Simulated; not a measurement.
# What PBE and PBE0 cost for Ti2Al4

Ti2Al4 has 6 atoms, and is taken here as neutral and with spin multiplicity 1. A run at the PBE0-D4/def2-TZVP level (238 basis functions) took 37 s, on 4 threads of an Arm Neoverse V1, building on an earlier run. Every run below took under a minute.

Neighbour distances: Ti–Ti 2.28 Å, Ti–Al 2.49 to 2.72 Å, Al–Al 2.61 to 2.87 Å. Single points, run with an electronic-structure code. Settings: def2-TZVP (238 functions); no search from other starts; started from an earlier run. Each one ran with 4 threads of an Arm Neoverse V1.
- PBE-D4 (also forces): 8.5 s; energy −2667.63456 hartree, HOMO–LUMO gap 0.13 eV, dipole 3.46 D
- r²SCAN-D4: 15 s; energy −2668.38996 hartree, HOMO–LUMO gap 0.35 eV
- HF: 32 s; energy −2664.18449 hartree, HOMO–LUMO gap 5.19 eV
- LC-ωPBE: 28 s; energy −2667.69754 hartree, HOMO–LUMO gap 5.21 eV
- PBE0-D4: 37 s; energy −2667.67939 hartree, HOMO–LUMO gap 1.72 eV

No ratio to PBE-D4 is drawn for r²SCAN-D4, LC-ωPBE or PBE0-D4, since the runs differ in settings.

The PBE0-D4 run was launched with `dft run in.yaml --threads 4 --pin off --events-out ev --progress --plain --max-ram 4787MiB`.

Each time is the wall time of a single run on a shared host, where other jobs can slow it. The times of the program are those of a development build of December 2026. Results belong to these settings; their convergence is not shown here.
